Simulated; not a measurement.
How long does PBE0 take for In4N4H14?

In4N4H14 has 22 atoms, and is taken here with a charge of −1 and with spin multiplicity 2. A run at the PBE0-D4/def2-TZVP level (408 basis functions) needed 8.0 s, on one NVIDIA H100 GPU and 2 threads of an AMD EPYC 7R13 (Zen 3). Every run below took under ten seconds.

Neighbour distances: In–N 2.19 to 2.30 Å, In–H 1.74 to 1.75 Å, N–H 1.03 to 1.04 Å. Single points, computed with an electronic-structure code. Settings: def2-TZVP (408 functions); unrestricted; no search from other starts; density fitting; core potential. Each one ran with one NVIDIA H100 GPU and 2 threads of an AMD EPYC 7R13 (Zen 3).

Method   Energy (hartree)  Wall time  Notes
PBE-D4   −987.90712        8.5 s      started from an earlier run
PBE0-D4  −987.91181        8.0 s

No cost ratio is given, since the runs differ in settings. The highest filled level lies above zero in at least one run, where the extra charge is then held only by the finite basis.

The PBE0-D4 run was launched with:
    dft run in.yaml --threads 2 --pin off --events-out ev --progress --plain --max-ram 32768MiB --backend cuda --devices 0, --max-vram 18GiB

Times are wall-clock times, each measured once on a host shared with other jobs, which makes it rough. Other jobs may have used the GPU too. The times of the program are those of a development build of December 2026. The results hold for the settings shown, and need not be converged.
